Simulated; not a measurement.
# How long does PBE0 take for HfH4Se2O2?

HfH4Se2O2 has 9 atoms, and is taken here as neutral and with spin multiplicity 1. A geometry optimisation at the PBE0-D4/def2-TZVP level (222 basis functions) took 83 s, on one NVIDIA H100 GPU and 2 threads of an AMD EPYC 7R13 (Zen 3). Every run below took under five minutes.

Neighbour distances at the start include: Hf–Se 2.49 Å, Hf–O 1.85 Å, Hf–H 2.53 to 2.54 Å, Se–H 1.43 Å. Geometry optimisation, computed with an electronic-structure code. Settings: def2-TZVP (222 functions); core potential. PBE0-D4 took 83 s on one NVIDIA H100 GPU and 2 threads of an AMD EPYC 7R13 (Zen 3). Result: energy −5003.55591 hartree, dipole 3.46 D.

Another geometry was used too. Neighbour distances include: Hf–Se 2.50 Å, Hf–O 1.85 Å, Hf–H 2.53 to 2.54 Å, Se–H 1.43 Å. Single point, computed with an electronic-structure code. Settings: def2-SVP (144 functions); no search from other starts; core potential. r²SCAN-D4 took 5.1 s on 2 threads of an Arm Neoverse V1. Result: energy −5003.39981 hartree, HOMO–LUMO gap 3.86 eV.

The PBE0-D4/def2-TZVP run was launched with `dft run in.yaml --threads 2 --pin off --events-out ev --progress --plain --max-ram 22528MiB --backend cuda --devices 0, --max-vram 18GiB`.

Times are wall-clock times, each measured once on a shared host, where other jobs can slow it. Other jobs may have used the GPU too. The program was a development build of December 2026, and later builds may differ in speed. Unless noted, its times include a search for a lower state from other starts. Results belong to these settings; their convergence is not shown here.
